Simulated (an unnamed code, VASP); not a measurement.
# How long does r²SCAN take for TiAg2?

The system is a crystal of composition TiAg2. A run at the r²SCAN level (3 atoms, 6×6×3 k mesh) finished in 5.9 s in the unnamed code, on 1 thread of an Arm Neoverse V1.

Starting cell: 3 atoms, space group P-3m1, edges of 2.819, 2.819 and 7.617 Å, angles of 90°, 90° and 120°, 17.47 Å³ per atom. Relaxation of cell and atoms, computed with VASP 6.6.1. Further output: populations. Settings: plane waves to 600 eV with PAW (Ag, Ti_sv); an 18×18×6 k mesh; spin-polarised; PBE. Result: relaxed volume 17.52 Å³/atom, no gap.

Another cell: 3 atoms, space group P-3m1, edges of 3.200, 3.200 and 5.724 Å, angles of 90°, 90° and 120°, 16.92 Å³ per atom. Single point with forces, stress and fields on a grid, computed with the unnamed code. Settings: plane waves to 500 eV with PAW; a 6×6×3 k mesh; no spin polarisation. r²SCAN took 5.9 s on 1 thread of an Arm Neoverse V1. Result: no gap, pressure 39.9 GPa, largest force 6.047 eV/Å.

The forces show that the atoms are well away from equilibrium.

The r²SCAN run was launched with `dft run input.yaml --threads 1 --pin off --max-ram 2560MiB --backend cpu --events-out ev --progress --plain --runs-dir out`.

Times are wall-clock times, each measured once on a shared host, where other jobs can slow it. The unnamed code was a development build of December 2026, and later builds may differ in speed. The results hold for the settings shown, and need not be converged.
